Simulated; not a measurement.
# The cost of calculations on BH2O2

BH2O2 has 5 atoms, and is taken here as neutral and with spin multiplicity 2. A run at the CCSD(T)/def2-TZVPP level (121 basis functions) needed 12 s, on 2 threads of an AMD EPYC 9B45 (Zen 5). Every run below took under a minute.

Neighbour distances: O–O 1.48 Å, B–O 1.35 Å, O–H 0.96 Å, B–H 1.19 Å. Single points, computed with an electronic-structure code. Settings: def2-TZVPP (121 functions); unrestricted. Each one ran with 2 threads of an AMD EPYC 9B45 (Zen 5).
- PBE-D4: 1.0 s; energy −176.15717 hartree
- r²SCAN-D4: 1.6 s; energy −176.25970 hartree
- B3LYP-D4: 1.1 s; energy −176.36013 hartree
- PBE0-D4: 1.1 s; energy −176.15109 hartree
- ωB97M-V: 1.9 s; energy −176.28781 hartree
- CCSD(T) (3 frozen orbitals): 12 s; energy −176.01914 hartree, correlation energy −0.57654 hartree

No ratio to PBE-D4 is drawn for the higher levels, because of different settings or searches for a lower state.

The CCSD(T) run was launched with `dft run in.yaml --threads 2 --pin off --events-out ev --progress --plain --max-ram 4352MiB`.

Times are wall-clock times, each measured once on a shared host, where other jobs can slow it. The program was a development build of December 2026, and later builds may differ in speed. Unless noted, its times include a search for a lower state from other starts. Results belong to these settings; their convergence is not shown here.
